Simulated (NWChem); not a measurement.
# What HF and B3LYP cost for C2H2ClSe

C2H2ClSe (SMILES ClC=C[Se-]) has 6 atoms, and is taken here with a charge of −1 and with spin multiplicity 1. A run at the B3LYP/6-31G* level (88 basis functions) finished in 63 s in NWChem, on 1 thread of an Intel Xeon Platinum 8259CL (Cascade Lake). Every run below took under five minutes.

Neighbour distances: C–Se 1.86 Å, C–Cl 1.73 Å, C–C 1.33 Å, C–H 1.08 to 1.09 Å. Single points with forces, computed with NWChem 7.3.0. Hardware for each run: 1 thread of an Intel Xeon Platinum 8259CL (Cascade Lake).

| Method | Basis | Energy (hartree) | HOMO–LUMO gap (eV) | Wall time | Notes |
| --- | --- | --- | --- | --- | --- |
| HF | 3-21G (57 functions) | −2922.24163 | 11.56 | 7.5 s |  |
| B3LYP | 6-31G* (88 functions) | −2938.92903 | 5.23 | 63 s | Cartesian functions |

No ratio is drawn from the two times, since the runs differ in settings. The highest filled level lies above zero in at least one run, where the extra charge is then held only by the finite basis.

The B3LYP/6-31G* run was launched with `python run.py`.

Each time is the wall time of a single run on a shared host, where other jobs can slow it. The results hold for the settings shown, and need not be converged.
